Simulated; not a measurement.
# Timings for KGaSiHO: HF and r²SCAN

KGaSiHO has 5 atoms, and is taken here with a charge of −1 and with spin multiplicity 3, which need not be its ground state. A run at the r²SCAN-D4/def2-SVPD level (120 basis functions) finished in 6.9 s, on 2 threads of an Arm Neoverse V1. Every run below took under ten seconds.

Neighbour distances include: K–Ga 2.39 Å, Ga–Si 1.44 Å, K–Si 2.31 Å, K–O 3.35 Å. Single points, run with an electronic-structure code. Settings: unrestricted. Hardware for each run: 2 threads of an Arm Neoverse V1.
- r²SCAN-D4 (def2-SVPD, 120 functions; no search from other starts): 6.9 s; energy −2888.78017 hartree
- HF (STO-3G, 46 functions): 2.3 s; energy −2853.33640 hartree

No ratio is drawn from the two times, since the runs differ in settings.

The r²SCAN-D4/def2-SVPD run was launched with `dft run input.yaml --threads 2 --pin off --max-ram 4350MiB --events-out events.jsonl --progress --plain --runs-dir runs`.

Each time is the wall time of a single run on a shared host, where other jobs can slow it. The program was a development build of December 2026, and later builds may differ in speed. Unless noted, its times include a search for a lower state from other starts. The results hold for the settings shown, and need not be converged.
